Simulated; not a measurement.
Timings for CH7BSeSi: BLYP, CCSD(T) and more

CH7BSeSi (SMILES CB[Se][SiH3]) has 11 atoms, and is taken here as neutral and with spin multiplicity 1. A run at the CCSD(T)/def2-TZVPP level (250 basis functions) finished in 2.5 min, on 4 threads of an Arm Neoverse V2. Every run below took under five minutes.

Neighbour distances include: Si–Se 2.29 Å, B–Se 1.93 Å, B–C 1.55 Å, Si–H 1.48 Å. Single points, run with an electronic-structure code. Hardware for each run: 4 threads of an Arm Neoverse V2.

Method     Basis                       Energy (hartree)  Correlation energy (hartree)  HOMO–LUMO gap (eV)  Dipole (D)  Wall time  Notes
BLYP-D4    def2-TZVPP (250 functions)  −2758.28758       –                             4.35                –           1.9 s
revPBE-D4  def2-TZVPP (250 functions)  −2758.02938       –                             4.40                –           1.9 s
B97M-V     def2-TZVPP (250 functions)  −2757.78774       –                             4.93                –           9.5 s
r²SCAN-D4  def2-TZVPP (250 functions)  −2758.20577       –                             4.89                0.67        4.4 s      also forces
HSE06-D4   def2-TZVPP (250 functions)  −2757.78837       –                             5.53                –           3.1 s
LC-ωPBE    def2-TZVPP (250 functions)  −2757.82042       –                             11.04               –           2.5 s
PBE0-D4    def2-TZVPP (250 functions)  −2757.79739       –                             6.30                –           2.8 s
B2PLYP     def2-TZVPP (250 functions)  −2757.71595       –                             –                   –           4.8 s      16 frozen orbitals
MP2        def2-QZVPP (483 functions)  −2756.55668       −1.01219                      –                   –           21 s       16 frozen orbitals
RPA@PBE    def2-TZVPP (250 functions)  −2756.60077       −1.17094                      –                   –           4.5 s      16 frozen orbitals
CCSD(T)    def2-TZVPP (250 functions)  −2756.24341       −0.75810                      –                   –           2.5 min    16 frozen orbitals

On like hardware and at like settings, B2PLYP/def2-TZVPP took about 2.6 times as long as BLYP-D4/def2-TZVPP, RPA@PBE/def2-TZVPP about 2.4 times and CCSD(T)/def2-TZVPP about 80 times. No ratio to BLYP-D4/def2-TZVPP is drawn for r²SCAN-D4/def2-TZVPP or MP2/def2-QZVPP, since the runs differ in settings.

The CCSD(T)/def2-TZVPP run was launched with:
    dft run in.yaml --threads 4 --pin off --events-out ev --progress --plain --max-ram 10444MiB

Times are wall-clock times, each measured once on a shared host, where other jobs can slow it. The program was a development build of December 2026, and later builds may differ in speed. Unless noted, its times include a search for a lower state from other starts. The results hold for the settings shown, and need not be converged.
